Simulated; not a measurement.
# What PBE and r²SCAN cost for Zn3Al

The system is a crystal of composition Zn3Al. A run at the r²SCAN level (8 atoms, 8×8×8 k mesh) finished in 2.3 min, on 1 thread of an Arm Neoverse V2. Every run below took under five minutes.

Cell: 8 atoms, space group Pm-3n, edges of 5.040 Å, angles of 90°, 16.01 Å³ per atom. Single points with forces and stress, run with an electronic-structure code. Settings: no spin polarisation. Each run used 1 thread of an Arm Neoverse V2.
- PBE (plane waves to 420 eV with PAW; 4×4×4 mesh): 3.2 s; no gap, pressure 0.0 GPa
- PBEsol (plane waves to 420 eV with PAW; 8×8×8 mesh; also bands on a path, DOS, Bader charges and populations): 87 s; no gap, pressure −3.9 GPa
- r²SCAN (plane waves to 500 eV with PAW; 8×8×8 mesh; also bands on a path, DOS, Bader charges, populations and fields on a grid): 2.3 min; no gap, pressure −3.6 GPa

No ratio to PBE is drawn for r²SCAN, since the runs differ in settings.

The r²SCAN run was launched with `dft run input.yaml --threads 1 --pin off --max-ram 2048MiB --backend cpu --events-out ev --progress --plain --runs-dir out`.

Each time is the wall time of a single run on a host shared with other jobs, which makes it rough. The times of the program are those of a development build of December 2026. The results hold for the settings shown, and need not be converged.
